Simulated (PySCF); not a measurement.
# Timings for CH2DyO: PBE and ωB97X

CH2DyO has 5 atoms, and is taken here with a charge of +3 and with spin multiplicity 1. A run at the ωB97X level (71 basis functions) finished in 24 s in PySCF, on 2 threads of an Intel Xeon at 2.5 GHz (Skylake/Cascade Lake), building on an earlier run. Every run below took under a minute.

Neighbour distances: Dy–O 2.06 Å, Dy–C 3.33 Å, C–O 1.27 Å, C–H 1.11 Å. Single points with forces, computed with PySCF 2.14.0. Settings: Dy lcecp-1-SVP with ECP55, O def2-SVP, C def2-SVP, H def2-SVP (71 functions); density fitting; 9 f electrons in the core, outside the multiplicity; started from an earlier run. Hardware for each run: 2 threads of an Intel Xeon at 2.5 GHz (Skylake/Cascade Lake).

| Method | Energy (hartree) | HOMO–LUMO gap (eV) | Wall time |
| --- | --- | --- | --- |
| PBE | −150.06455 | 3.32 | 18 s |
| ωB97X | −150.17418 | 10.61 | 24 s |

No cost ratio is given, because of a start from an earlier run.

The ωB97X run was launched with `OMP_NUM_THREADS=2 python run.py`.

Times are wall-clock times, each measured once on a shared host, where other jobs can slow it. The results hold for the settings shown, and need not be converged.
